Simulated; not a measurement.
# What PBE and r²SCAN cost for Cs4BiSbCl12

The system is a crystal of composition Cs4BiSbCl12. A run at the r²SCAN level (18 atoms, 4×4×3 k mesh) needed 73 s, on 1 thread of an Intel Xeon 6975P-C (Granite Rapids).

Cell: 18 atoms, space group P4/mmm, edges of 7.766, 7.766 and 10.724 Å, angles of 90°, 35.93 Å³ per atom. Single points with forces, stress, populations and field gradients, computed with an electronic-structure code. Settings: a 4×4×3 k mesh; no spin polarisation. Each run used 1 thread of an Intel Xeon 6975P-C (Granite Rapids).
- PBE (plane waves to 420 eV with PAW): 42 s; gap 0.48 eV, pressure 0.2 GPa, largest force 0.081 eV/Å
- r²SCAN (plane waves to 500 eV with PAW): 73 s; gap 0.68 eV, pressure −0.9 GPa, largest force 0.254 eV/Å

No cost ratio is given, since the runs differ in settings.

The r²SCAN run was launched with `dft run input.yaml --threads 1 --pin off --max-ram 2560MiB --backend cpu --events-out ev --progress --plain --runs-dir out`.

Each time is the wall time of a single run on a host shared with other jobs, which makes it rough. The program was a development build of December 2026, and later builds may differ in speed. Gaps are read on the k mesh, which can miss the band edges. The results hold for the settings shown, and need not be converged.
